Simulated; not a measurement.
# What PBE and CCSD(T) cost for C2H2B

C2H2B has 5 atoms, and is taken here with a charge of −1 and with spin multiplicity 1. A run at the CCSD(T)/def2-TZVPPD level (145 basis functions) took 11 s, on 2 threads of an Arm Neoverse V1. Every run below took under a minute.

Neighbour distances: C–C 1.32 Å, B–C 1.43 Å, C–H 1.10 Å. Single points, run with an electronic-structure code. Settings: def2-TZVPPD (145 functions). Hardware for each run: 2 threads of an Arm Neoverse V1.

| Method | Energy (hartree) | Correlation energy (hartree) | HOMO–LUMO gap (eV) | Wall time | Notes |
| --- | --- | --- | --- | --- | --- |
| PBE-D4 | −102.02239 | – | – | 1.4 s |  |
| r²SCAN-D4 | −102.09590 | – | – | 2.2 s |  |
| B3LYP-D4 | −102.18265 | – | – | 1.4 s |  |
| PBE0-D4 | −102.02862 | – | 3.14 | 1.2 s |  |
| ωB97M-V | −102.12089 | – | – | 5.0 s |  |
| CCSD(T) | −101.92287 | −0.45643 | – | 11 s | 3 frozen orbitals |

With matching settings and hardware, r²SCAN-D4 took about 1.6 times as long as PBE-D4, ωB97M-V about 3.6 times and CCSD(T) about 7.5 times.

The CCSD(T) run was launched with `dft run in.yaml --threads 2 --pin off --events-out ev --progress --plain --max-ram 4352MiB`.

Times are wall-clock times, each measured once on a host shared with other jobs, which makes it rough. The program was a development build of December 2026, and later builds may differ in speed. Unless noted, its times include a search for a lower state from other starts. Results belong to these settings; their convergence is not shown here.
